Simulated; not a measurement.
# Timings for Si63Sb: r²SCAN and HSE06

The system is a supercell of composition Si63Sb with a charge of −1 per cell. A run at the HSE06 level (64 atoms, 1×1×1 shifted k mesh) needed 11 s, on one NVIDIA GB200 GPU and 8 threads of an Arm Neoverse V2.

Cell: 64 atoms, edges of 10.866 Å, angles of 90°, 20.04 Å³ per atom. Single points with forces, populations and analysis of states, computed with an electronic-structure code. Settings: a 1×1×1 shifted k mesh; no spin polarisation; symmetry off. Each run used one NVIDIA GB200 GPU and 8 threads of an Arm Neoverse V2.
- r²SCAN (plane waves to 500 eV with PAW): 3.1 s; gap 0.16 eV, largest force 0.057 eV/Å
- HSE06 (plane waves to 420 eV with PAW): 11 s; largest force 0.086 eV/Å

No ratio is drawn from the two times, since the runs differ in settings. At one k point in this cell, the results of HSE06 may be off.

The HSE06 run was launched with `dft run in.yaml --threads 8 --pin off --max-ram 118750MiB --runs-dir r --events-out ev --progress --plain --backend cuda --devices 0, --max-vram 170GiB`.

Each time is the wall time of a single run on a shared host, where other jobs can slow it. Other jobs may have used the GPU too. The program was a development build of December 2026, and later builds may differ in speed. Gaps lie between the cell's highest filled and lowest empty level on the k mesh. Results belong to these settings; their convergence is not shown here.
